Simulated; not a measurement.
# C3H10NV: results and run times by method

C3H10NV has 15 atoms, and is taken here as neutral and with spin multiplicity 3, which need not be its ground state. A run at the r²SCAN-D4/def2-SVP level (137 basis functions) took 4.5 s, on 2 threads of an Intel Xeon 6975P-C (Granite Rapids). Every run below took under ten seconds.

Neighbour distances include: V–N 1.94 Å, V–C 2.20 to 2.68 Å, C–N 1.29 Å, C–C 1.50 Å. Single points, computed with an electronic-structure code. Settings: unrestricted. Each one ran with 2 threads of an Intel Xeon 6975P-C (Granite Rapids).

| Method | Basis | Energy (hartree) | Wall time | Notes |
| --- | --- | --- | --- | --- |
| r²SCAN-D4 | def2-SVP (137 functions) | −1118.59440 | 4.5 s | no search from other starts |
| HF | STO-3G (48 functions) | −1104.80292 | 1.5 s |  |

No ratio is drawn from the two times, since the runs differ in settings.

The r²SCAN-D4/def2-SVP run was launched with `dft run input.yaml --threads 2 --pin off --max-ram 6090MiB --events-out events.jsonl --progress --plain --runs-dir runs`.

Each time is the wall time of a single run on a host shared with other jobs, which makes it rough. The times of the program are those of a development build of December 2026. Unless noted, its times include a search for a lower state from other starts. The results hold for the settings shown, and need not be converged.
